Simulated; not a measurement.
# What PBE and r²SCAN cost for LaAl14

The system is a supercell of composition LaAl14. A run at the r²SCAN level (15 atoms, 3×3×3 k mesh) finished in 4.0 s, on 8 threads of an Arm Neoverse V2. Every run below took under a minute.

Cell: 15 atoms, edges of 6.996 Å, angles of 109.5°, 17.57 Å³ per atom. Single points with forces, run with an electronic-structure code. Settings: no spin polarisation. Each run used 8 threads of an Arm Neoverse V2.
- PBE (plane waves to 420 eV with PAW (an earlier set); 6×6×6 mesh): 12 s; no gap, largest force 0.313 eV/Å
- r²SCAN (plane waves to 500 eV with PAW (an earlier set); 3×3×3 mesh): 4.0 s; no gap, largest force 0.125 eV/Å

No ratio is drawn from the two times, since the runs differ in settings.

The r²SCAN run was launched with `dft run input.yaml --threads 8 --pin off --max-ram 19783MiB --backend cpu --events-out ev --progress --plain --runs-dir out`.

Each time is the wall time of a single run on a shared host, where other jobs can slow it. The program was a development build of December 2026, and later builds may differ in speed. The results hold for the settings shown, and need not be converged.
